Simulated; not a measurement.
# C2H5NOSi: results and run times by method

C2H5NOSi (SMILES N=C1CO[SiH2]1) has 10 atoms, and is taken here as neutral and with spin multiplicity 1. A geometry optimisation at the PBE0-D4/def2-SVP level (99 basis functions) finished in 30 s, on 1 thread of an Arm Neoverse V2. Every run below took under a minute.

Neighbour distances at the start include: Si–O 1.72 Å, Si–C 1.92 Å, C–O 1.44 Å, C–N 1.27 Å. Geometry optimisation, computed with an electronic-structure code. Settings: def2-SVP (99 functions). PBE0-D4 took 30 s on 1 thread of an Arm Neoverse V2. Result: energy −498.05833 hartree, dipole 1.02 D.

Neighbour distances at the start include: Si–O 1.72 Å, Si–C 1.78 Å, C–O 1.56 Å, C–N 1.24 Å. Geometry optimisation, run with an electronic-structure code. Settings: STO-3G (34 functions); unrestricted. B3LYP-D4 took 28 s on 1 thread of an Arm Neoverse V2. Result: energy −492.58765 hartree, dipole 0.46 D.

The PBE0-D4/def2-SVP run was launched with `dft run input.yaml --threads 1 --pin off --max-ram 2560MiB --backend cpu --events-out ev --progress --plain --runs-dir out`.

Times are wall-clock times, each measured once on a host shared with other jobs, which makes it rough. The times of the program are those of a development build of December 2026. Unless noted, its times include a search for a lower state from other starts. The results hold for the settings shown, and need not be converged.
